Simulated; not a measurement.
# ZrPt3 at 2 levels of theory: results, times and hardware

The system is a crystal of composition ZrPt3. A relaxation of cell and atoms at the r²SCAN level (16 atoms, 9×9×4 k mesh) took 82 s, on 8 threads of an Arm Neoverse V2.

Starting cell: 16 atoms, space group P6_3/mmc, edges of 5.693, 5.693 and 9.300 Å, angles of 90°, 90° and 120°, 16.32 Å³ per atom. Relaxations of cell and atoms, run with an electronic-structure code. Settings: no spin polarisation.

| Method | Basis | k mesh | Relaxed volume (Å³/atom) | Gap (eV) | Wall time | Hardware | Notes |
| --- | --- | --- | --- | --- | --- | --- | --- |
| PBE | PAW, 420 eV | 12×12×4 | 16.58 | none | 16 min | 1 thread, Arm Neoverse V1 | also fields on a grid |
| r²SCAN | PAW, 500 eV | 9×9×4 | 16.28 | none | 82 s | 8 threads, Arm Neoverse V2 |  |

No cost ratio is given, since the runs differ in hardware and settings.

The r²SCAN run was launched with `dft run input.yaml --threads 8 --pin off --max-ram 22528MiB --backend cpu --events-out ev --progress --plain --runs-dir out`.

Times are wall-clock times, each measured once on a shared host, where other jobs can slow it. The program was a development build of December 2026, and later builds may differ in speed. The results hold for the settings shown, and need not be converged.
